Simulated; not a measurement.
# Timings for C14H9Br: PBE and PBE0

C14H9Br has 24 atoms, and is taken here with a charge of +1 and with spin multiplicity 2. A run at the PBE0-D4/def2-SVP level (273 basis functions) took 18 s, on 4 threads of an Arm Neoverse V1, building on an earlier run.

Neighbour distances: C–Br 1.86 Å, C–C 1.39 to 1.44 Å, C–H 1.09 Å. Single points, computed with an electronic-structure code. Settings: def2-SVP (273 functions); unrestricted; no search from other starts; started from an earlier run. Each one ran with 4 threads of an Arm Neoverse V1.

| Method | Energy (hartree) | Wall time |
| --- | --- | --- |
| PBE-D4 | −3111.09661 | 14 s |
| PBE0-D4 | −3111.22528 | 18 s |

No ratio is drawn from the two times, because of a start from an earlier run.

The PBE0-D4 run was launched with `dft run in.yaml --threads 4 --pin off --events-out ev --progress --plain --max-ram 6963MiB`.

Each time is the wall time of a single run on a shared host, where other jobs can slow it. The times of the program are those of a development build of December 2026. Results belong to these settings; their convergence is not shown here.
